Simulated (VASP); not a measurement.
# How long does HSE06 take for SnSi28H36?

The system is a periodic cell of composition SnSi28H36. A run at the HSE06 level (65 atoms, 1×1×1 k mesh) finished in 8.1 min in VASP, on one NVIDIA H100 GPU and 1 MPI rank on an Intel Xeon Platinum 8481C (Sapphire Rapids).

Cell: 65 atoms, edges of 21.000 Å, angles of 90°. Single points with forces and stress, run with VASP 6.6.1. Settings: plane waves to 520 eV with PAW (H, Si, Sn_d); a 1×1×1 k mesh; no spin polarisation.

| Method | Gap (eV) | Largest force (eV/Å) | Wall time | Hardware | Notes |
| --- | --- | --- | --- | --- | --- |
| PBEsol | 3.35 | 0.028 | 41 min | 1 MPI rank, AMD EPYC (Zen 5) |  |
| HSE06 | 4.27 | 0.327 | 8.1 min | 1 × NVIDIA H100 + 1 MPI rank, Intel Xeon Platinum 8481C (Sapphire Rapids) | PRECFOCK = Fast |

No cost ratio is given, since the runs differ in hardware. The gap is 0.92 eV wider with HSE06 than with PBEsol. The time of HSE06 includes a first step with PBE, which took 2.9 min.

Each step of the HSE06 run was launched with `mpirun -np 1 vasp_gam > vasp.out`.

Times are wall-clock times, each measured once on a host shared with other jobs, which makes it rough. Other jobs may have used the GPU too. Gaps lie between the cell's highest filled and lowest empty level on the k mesh. Results belong to these settings; their convergence is not shown here.
